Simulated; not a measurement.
# The cost of calculations on GaSiNH5Cl3

GaSiNH5Cl3 has 11 atoms, and is taken here as neutral and with spin multiplicity 1. A run at the r²SCAN-D4/def2-SVP level (143 basis functions) finished in 2.0 s, on 2 threads of an Intel Xeon 6975P-C (Granite Rapids). Every run below took under ten seconds.

Neighbour distances include: Ga–Cl 2.11 to 2.69 Å, Ga–Si 2.37 Å, Ga–N 2.34 Å, Si–Cl 2.15 Å. Single points, run with an electronic-structure code. Hardware for each run: 2 threads of an Intel Xeon 6975P-C (Granite Rapids).

| Method | Basis | Energy (hartree) | HOMO–LUMO gap (eV) | Wall time | Notes |
| --- | --- | --- | --- | --- | --- |
| r²SCAN-D4 | def2-SVP (143 functions) | −3651.93225 | 4.72 | 2.0 s | no search from other starts |
| HF | STO-3G (64 functions) | −3607.09879 | – | 0.48 s |  |

No cost ratio is given, since the runs differ in settings.

The r²SCAN-D4/def2-SVP run was launched with `dft run input.yaml --threads 2 --pin off --max-ram 6090MiB --events-out events.jsonl --progress --plain --runs-dir runs`.

Each time is the wall time of a single run on a host shared with other jobs, which makes it rough. The times of the program are those of a development build of December 2026. Unless noted, its times include a search for a lower state from other starts. Results belong to these settings; their convergence is not shown here.
